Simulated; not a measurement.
# The cost of calculations on C2H5NSi

C2H5NSi has 9 atoms, and is taken here as neutral and with spin multiplicity 1. A run at the CCSD(T)/def2-TZVPP level (205 basis functions) finished in 78 s, on 2 threads of an Arm Neoverse V1.

Neighbour distances include: Si–C 1.74 Å, C–N 1.54 Å, C–C 1.30 Å, Si–H 1.53 Å. Single points, run with an electronic-structure code. Settings: def2-TZVPP (205 functions). Each one ran with 2 threads of an Arm Neoverse V1.
- PBE-D4: 2.3 s; energy −423.07252 hartree
- r²SCAN-D4: 5.0 s; energy −423.27539 hartree
- B3LYP-D4: 2.8 s; energy −423.41876 hartree
- PBE0-D4: 3.0 s; energy −423.10217 hartree, HOMO–LUMO gap 4.45 eV
- ωB97M-V: 10 s; energy −423.29998 hartree
- CCSD(T) (8 frozen orbitals): 78 s; energy −422.64994 hartree, correlation energy −0.71637 hartree

With matching settings and hardware, r²SCAN-D4 took about 2.2 times as long as PBE-D4, ωB97M-V about 4.4 times and CCSD(T) about 34 times.

The CCSD(T) run was launched with `dft run in.yaml --threads 2 --pin off --events-out ev --progress --plain --max-ram 4352MiB`.

Times are wall-clock times, each measured once on a shared host, where other jobs can slow it. The program was a development build of December 2026, and later builds may differ in speed. Unless noted, its times include a search for a lower state from other starts. Results belong to these settings; their convergence is not shown here.
